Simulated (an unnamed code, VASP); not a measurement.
# How long does r²SCAN take for Ba2TiMoO6?

The system is a crystal of composition Ba2TiMoO6. A run at the r²SCAN level (10 atoms, 7×7×7 k mesh) needed 15 min in VASP, with 1 MPI rank on an Intel Xeon Platinum 8375C (Ice Lake).

Cell: 10 atoms, space group Fm-3m, edges of 5.694 Å, angles of 60°, 13.06 Å³ per atom. Single point with forces and stress, run with the unnamed code. Settings: plane waves to 420 eV with PAW; a 4×4×4 k mesh; no spin polarisation; PBEsol. Result: no gap, pressure −0.8 GPa, largest force 2.110 eV/Å.

The forces show that the atoms are well away from equilibrium.

Another cell: 10 atoms, space group Fm-3m, edges of 5.788 Å, angles of 60°, 13.71 Å³ per atom. Single point with forces, stress and fields on a grid, run with VASP 6.6.1. Settings: plane waves to 660 eV with PAW (Ba_sv, Mo_sv, O, Ti_sv); a 7×7×7 k mesh; no spin polarisation. r²SCAN took 15 min with 1 MPI rank on an Intel Xeon Platinum 8375C (Ice Lake). Result: no gap, pressure −4.2 GPa, largest force 1.738 eV/Å.

The forces show that the atoms are well away from equilibrium. The time of r²SCAN includes a first step with PBE, which took 4.9 min.

Each step of the r²SCAN run was launched with `mpirun -np 1 vasp_std > vasp.out`.

Each time is the wall time of a single run on a host shared with other jobs, which makes it rough. The results hold for the settings shown, and need not be converged.
